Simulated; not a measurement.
# How long does CCSD(T) take for C5H6OSe?

C5H6OSe (SMILES Cc1cc(O)c[se]1) has 13 atoms, and is taken here as neutral and with spin multiplicity 1. A run at the CCSD(T)/def2-SVP level (146 basis functions) needed 92 s, on 2 threads of an Arm Neoverse V1. Every run below took under five minutes.

Neighbour distances include: C–Se 1.87 to 1.89 Å, C–O 1.37 Å, C–C 1.38 to 1.50 Å, O–H 0.97 Å. Single points, computed with an electronic-structure code. Hardware for each run: 2 threads of an Arm Neoverse V1.
- MP2 (def2-TZVPP, 318 functions; 15 frozen orbitals): 20 s; energy −2668.93000 hartree, correlation energy −1.32413 hartree
- CCSD(T) (def2-SVP, 146 functions; 15 frozen orbitals): 92 s; energy −2668.17153 hartree, correlation energy −1.16887 hartree

No ratio is drawn from the two times, since the runs differ in settings.

Another geometry was used too. Neighbour distances include: C–Se 1.86 to 1.88 Å, C–O 1.36 Å, C–C 1.36 to 1.49 Å, O–H 0.96 Å. Single point, computed with an electronic-structure code. Settings: def2-SVP (146 functions); no search from other starts. r²SCAN-D4 took 3.9 s on 2 threads of an Arm Neoverse V1. Result: energy −2670.25199 hartree, HOMO–LUMO gap 4.04 eV.

The CCSD(T)/def2-SVP run was launched with `dft run input.yaml --threads 2 --pin off --max-ram 5220MiB --events-out events.jsonl --progress --plain --runs-dir runs`.

Times are wall-clock times, each measured once on a host shared with other jobs, which makes it rough. The times of the program are those of a development build of December 2026. Unless noted, its times include a search for a lower state from other starts. Results belong to these settings; their convergence is not shown here.
